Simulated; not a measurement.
# CH7AlSiTe at 2 levels of theory: results, times and hardware

CH7AlSiTe (SMILES [AlH2][Te]C[SiH3]) has 11 atoms, and is taken here as neutral and with spin multiplicity 1. A run at the r²SCAN-D4/def2-SVP level (111 basis functions) took 2.4 s, on 2 threads of an Arm Neoverse V2. Every run below took under ten seconds.

Neighbour distances include: Al–Te 2.54 Å, C–Te 2.20 Å, Si–C 1.88 Å, Si–H 1.46 to 1.50 Å. Single points, computed with an electronic-structure code. Hardware for each run: 2 threads of an Arm Neoverse V2.

| Method | Basis | Energy (hartree) | Wall time | Notes |
| --- | --- | --- | --- | --- |
| r²SCAN-D4 | def2-SVP (111 functions) | −842.08157 | 2.4 s | no search from other starts; core potential |
| HF | STO-3G (57 functions) | −7113.26557 | 0.40 s |  |

No ratio is drawn from the two times, since the runs differ in settings.

The r²SCAN-D4/def2-SVP run was launched with `dft run input.yaml --threads 2 --pin off --max-ram 4350MiB --events-out events.jsonl --progress --plain --runs-dir runs`.

Times are wall-clock times, each measured once on a host shared with other jobs, which makes it rough. The program was a development build of December 2026, and later builds may differ in speed. Unless noted, its times include a search for a lower state from other starts. The results hold for the settings shown, and need not be converged.
